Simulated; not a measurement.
Timings for Si4Cl2: PBE, B3LYP and more

Si4Cl2 has 6 atoms, and is taken here with a charge of −1 and with spin multiplicity 2. A run at the B3LYP-D4/def2-TZVPD level (264 basis functions) finished in 40 s, on 4 threads of an Arm Neoverse N1, building on an earlier run.

Neighbour distances: Si–Cl 2.44 to 2.45 Å, Si–Si 2.37 to 2.64 Å. Single points, computed with an electronic-structure code. Settings: def2-TZVPD (264 functions); unrestricted; no search from other starts. Hardware for each run: 4 threads of an Arm Neoverse N1.

Method    Energy (hartree)  Wall time  Notes
PBE-D4    −2077.57933       14 s       started from an earlier run
B3LYP-D4  −2078.61498       40 s       started from an earlier run
PBE0-D4   −2077.73327       54 s

No ratio to PBE-D4 is drawn for B3LYP-D4 or PBE0-D4, because of different settings or a start from an earlier run. The highest filled level lies above zero in at least one run, where the extra charge is then held only by the finite basis.

The B3LYP-D4 run was launched with:
    dft run in.yaml --threads 4 --pin off --events-out ev --progress --plain --max-ram 4787MiB

Times are wall-clock times, each measured once on a host shared with other jobs, which makes it rough. The program was a development build of December 2026, and later builds may differ in speed. The results hold for the settings shown, and need not be converged.
